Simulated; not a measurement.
# Timings for Rb3H4: PBE, CCSD(T) and more

Rb3H4 has 7 atoms, and is taken here with a charge of −1 and with spin multiplicity 1. A run at the CCSD(T)/def2-TZVPPD level (188 basis functions) finished in 17 s, on 4 threads of an AMD EPYC 9R45 (Zen 5), building on an earlier run. Every run below took under a minute.

Neighbour distances: Rb–Rb 4.05 Å, Rb–H 2.74 Å. No bond of normal length joins Rb3H3 and H, which come within 3.20 Å. Single points, run with an electronic-structure code. Settings: no search from other starts; core potential; started from an earlier run. Each run used 4 threads of an AMD EPYC 9R45 (Zen 5).

| Method | Basis | Energy (hartree) | Correlation energy (hartree) | HOMO–LUMO gap (eV) | Wall time | Notes |
| --- | --- | --- | --- | --- | --- | --- |
| LDA | def2-TZVPD (135 functions) | −74.28147 | – | 1.94 | 0.40 s |  |
| PBE-D4 | def2-TZVPD (135 functions) | −74.61902 | – | 1.83 | 0.85 s | also forces |
| r²SCAN-D4 | def2-TZVPD (135 functions) | −74.66217 | – | 2.29 | 1.2 s |  |
| PBE0-D4 | def2-TZVPD (135 functions) | −74.61868 | – | 3.01 | 0.70 s |  |
| ωB97X-V | def2-TZVPD (135 functions) | −74.60720 | – | 5.67 | 2.9 s |  |
| CCSD(T) | def2-TZVPPD (188 functions) | −74.09988 | −0.46546 | – | 17 s | no frozen orbitals |

No ratio to PBE-D4/def2-TZVPD is drawn for the higher levels, since the runs differ in settings.

The CCSD(T)/def2-TZVPPD run was launched with `dft run in.yaml --threads 4 --pin off --events-out ev --progress --plain --max-ram 3916MiB`.

Each time is the wall time of a single run on a shared host, where other jobs can slow it. The program was a development build of December 2026, and later builds may differ in speed. Results belong to these settings; their convergence is not shown here.
